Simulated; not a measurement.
# How long does PBE0 take for C2H6CoO2?

C2H6CoO2 has 11 atoms, and is taken here with a charge of −1 and with spin multiplicity 3, which need not be its ground state. A run at the PBE0-D4/def2-TZVPD level (256 basis functions) took 17 s, on 4 threads of an AMD EPYC 9R14 (Zen 4). Every run below took under a minute.

Neighbour distances: Co–O 1.70 Å, C–O 1.37 Å, C–H 1.11 Å. Single points, computed with an electronic-structure code. Settings: def2-TZVPD (256 functions); unrestricted; no search from other starts. Hardware for each run: 4 threads of an AMD EPYC 9R14 (Zen 4).
- PBE-D4 (started from an earlier run): 7.5 s; energy −1612.70507 hartree
- r²SCAN-D4 (started from an earlier run): 17 s; energy −1613.05737 hartree
- PBE0-D4: 17 s; energy −1612.69734 hartree

No ratio to PBE-D4 is drawn for r²SCAN-D4 or PBE0-D4, because of different settings or a start from an earlier run. The highest filled level lies above zero in at least one run, where the extra charge is then held only by the finite basis.

The PBE0-D4 run was launched with `dft run in.yaml --threads 4 --pin off --events-out ev --progress --plain --max-ram 8704MiB`.

Each time is the wall time of a single run on a shared host, where other jobs can slow it. The program was a development build of December 2026, and later builds may differ in speed. Results belong to these settings; their convergence is not shown here.
